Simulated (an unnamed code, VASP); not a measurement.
# MoSi2 at 2 levels of theory: results, times and hardware

The system is a crystal of composition MoSi2. A relaxation of cell and atoms at the r²SCAN+rVV10 level (3 atoms, 8×8×8 k mesh) finished in 34 min in VASP, with 1 MPI rank on an AMD EPYC (Zen 5).

Starting cell: 3 atoms, space group R-3m, edges of 4.593 Å, angles of 46°, 15.26 Å³ per atom. Relaxation of cell and atoms, run with VASP 6.6.1. Settings: plane waves to 600 eV with PAW (Mo_sv, Si); an 8×8×8 k mesh; no spin polarisation. r²SCAN+rVV10 took 34 min with 1 MPI rank on an AMD EPYC (Zen 5). Result: relaxed volume 15.37 Å³/atom, no gap.

The time of r²SCAN+rVV10 includes a first step with PBE, which took 64 s.

Starting cell: 3 atoms, space group R-3m, edges of 4.806 Å, angles of 39.2°, 13.31 Å³ per atom. Relaxation of cell and atoms, computed with the unnamed code. Settings: plane waves to 420 eV with PAW; an 8×8×8 k mesh; no spin polarisation; PBEsol. Result: relaxed volume 15.26 Å³/atom, no gap.

Each step of the r²SCAN+rVV10 run was launched with `mpirun -np 1 vasp_std > vasp.out`.

Each time is the wall time of a single run on a host shared with other jobs, which makes it rough. The results hold for the settings shown, and need not be converged.
